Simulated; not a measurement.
The cost of calculations on MgSnH4

MgSnH4 (SMILES [MgH][SnH3]) has 6 atoms, and is taken here as neutral and with spin multiplicity 1. A run at the CCSD(T)/def2-TZVPP level (138 basis functions) took 25 s, on 2 threads of an Arm Neoverse V1. Every run below took under a minute.

Neighbour distances: Mg–Sn 2.76 Å, Sn–H 1.72 Å, Mg–H 1.70 Å. Single points, computed with an electronic-structure code. Settings: def2-TZVPP (138 functions); core potential. Hardware for each run: 2 threads of an Arm Neoverse V1.

Method     Energy (hartree)  Correlation energy (hartree)  HOMO–LUMO gap (eV)  Wall time  Notes
PBE-D4     −416.61232        –                             –                   1.8 s
r²SCAN-D4  −416.79950        –                             –                   2.8 s
B3LYP-D4   −416.85870        –                             –                   1.6 s
PBE0-D4    −416.64663        –                             5.62                3.1 s
ωB97M-V    −416.67119        –                             –                   6.5 s
CCSD(T)    −415.84254        −0.58408                      –                   25 s       5 frozen orbitals

On like hardware and at like settings, r²SCAN-D4 took about 1.5 times as long as PBE-D4, ωB97M-V about 3.6 times and CCSD(T) about 14 times.

The CCSD(T) run was launched with:
    dft run in.yaml --threads 2 --pin off --events-out ev --progress --plain --max-ram 4352MiB

Times are wall-clock times, each measured once on a host shared with other jobs, which makes it rough. The times of the program are those of a development build of December 2026. Unless noted, its times include a search for a lower state from other starts. Results belong to these settings; their convergence is not shown here.
